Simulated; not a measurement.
# KTlCl2 at 2 levels of theory: results, times and hardware

The system is a crystal of composition KTlCl2. A run at the r²SCAN level (16 atoms, 4×4×4 k mesh) took 48 s, on 1 thread of an Intel Xeon Platinum 8488C (Sapphire Rapids). Every run below took under a minute.

Cell: 16 atoms, space group Fd-3m, edges of 9.006 Å, angles of 60°, 32.28 Å³ per atom. Single points with forces, stress, populations and field gradients, computed with an electronic-structure code. Settings: a 4×4×4 k mesh; no spin polarisation. Each run used 1 thread of an Intel Xeon Platinum 8488C (Sapphire Rapids).

| Method | Basis | Gap (eV) | Pressure (GPa) | Largest force (eV/Å) | Wall time |
| --- | --- | --- | --- | --- | --- |
| PBE | PAW, 420 eV | 3.95 | 0.8 | 0.018 | 24 s |
| r²SCAN | PAW, 500 eV | 4.28 | 0.0 | 0.023 | 48 s |

No cost ratio is given, since the runs differ in settings.

The r²SCAN run was launched with `dft run input.yaml --threads 1 --pin off --max-ram 3072MiB --backend cpu --events-out ev --progress --plain --runs-dir out`.

Each time is the wall time of a single run on a host shared with other jobs, which makes it rough. The program was a development build of December 2026, and later builds may differ in speed. Gaps are read on the k mesh, which can miss the band edges. The results hold for the settings shown, and need not be converged.
